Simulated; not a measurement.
# PtGe: results and run times by method

PtGe has 2 atoms, and is taken here as neutral and with spin multiplicity 1. A run at the CCSDT(Q)/def2-TZVPP level (104 basis functions) needed 14 s, on one NVIDIA H100 GPU and 2 threads of an AMD EPYC 7R13 (Zen 3). Every run below took under a minute.

Neighbour distances: Pt–Ge 2.16 Å. Single points, computed with an electronic-structure code. Settings: def2-TZVPP (104 functions); core potential.

| Method | Energy (hartree) | Correlation energy (hartree) | Dipole (D) | Wall time | Hardware | Notes |
| --- | --- | --- | --- | --- | --- | --- |
| PBE | −2196.10015 | – | – | 12 s | 1 thread, AMD EPYC 7R13 (Zen 3) | unrestricted |
| r²SCAN | −2196.39660 | – | 1.31 | 17 s | 1 thread, AMD EPYC 7R13 (Zen 3) | unrestricted; also forces |
| HF | −2193.76464 | – | – | 39 s | 1 thread, AMD EPYC 7R13 (Zen 3) | unrestricted |
| B3LYP | −2196.44544 | – | – | 4.5 s | 1 thread, AMD EPYC 7R13 (Zen 3) | unrestricted |
| PBE0 | −2196.07874 | – | 1.31 | 5.0 s | 1 thread, AMD EPYC 7R13 (Zen 3) | unrestricted; also forces |
| r²SCAN0 | −2196.30021 | – | – | 12 s | 1 thread, AMD EPYC 7R13 (Zen 3) | unrestricted |
| B2PLYP | −2195.74333 | – | – | 16 s | 1 thread, AMD EPYC 7R13 (Zen 3) | 18 frozen orbitals; unrestricted |
| RPA@PBE | −2194.39811 | −0.68673 | – | 20 s | 1 thread, AMD EPYC 7R13 (Zen 3) | 18 frozen orbitals; unrestricted |
| CCSD(T) | −2194.25784 | −0.49559 | – | 24 s | 1 thread, AMD EPYC 7R13 (Zen 3) | 18 frozen orbitals; also forces |
| CCSDT(Q) | −2194.25784 | −0.49558 | – | 14 s | 1 × NVIDIA H100 + 2 threads, AMD EPYC 7R13 (Zen 3) | 18 frozen orbitals |

No ratio to PBE is drawn for the higher levels, because of different hardware or settings or searches for a lower state. ⟨S²⟩ of the unrestricted determinant reaches 0.48, against 0.00 for a pure spin state. The T1 diagnostic reaches 0.050, so coupled cluster is less dependable here than usual.

The CCSDT(Q) run was launched with `dft run in.yaml --threads 2 --pin off --events-out ev --progress --plain --max-ram 16896MiB --backend cuda --devices 0, --max-vram 18GiB`.

Times are wall-clock times, each measured once on a host shared with other jobs, which makes it rough. Other jobs may have used the GPU too. The times of the program are those of a development build of December 2026. Unless noted, its times include a search for a lower state from other starts. The results hold for the settings shown, and need not be converged.
